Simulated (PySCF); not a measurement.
# The cost of calculations on C5H13PSi

C5H13PSi (SMILES C=PC[Si](C)(C)C) has 20 atoms, and is taken here as neutral and with spin multiplicity 1. A TDDFT calculation at the PBE0/def2-SVPD level (252 basis functions) finished in 58 s in PySCF, on 1 thread of an Arm Neoverse V1. Every run below took under a minute.

Neighbour distances: C–P 1.66 to 1.85 Å, Si–C 1.91 to 1.92 Å, C–H 1.08 to 1.09 Å. TDDFT calculations with polarisability, computed with PySCF 2.14.0 (with in-house routines). Settings: density fitting. Each run used 1 thread of an Arm Neoverse V1.

| Method | Basis | Lowest singlet excitation (eV) | HOMO–LUMO gap (eV) | Wall time | Notes |
| --- | --- | --- | --- | --- | --- |
| PBE0 | def2-SVPD (252 functions) | 4.54 | 5.65 | 58 s | 6 singlets and 2 triplets; also fields on a grid |
| WP04 | MINI (56 functions) | 4.76 | 5.07 | 4.8 s | 1 singlet |

No cost ratio is given, since the runs differ in settings.

Each time is the wall time of a single run on a host shared with other jobs, which makes it rough. The results hold for the settings shown, and need not be converged.
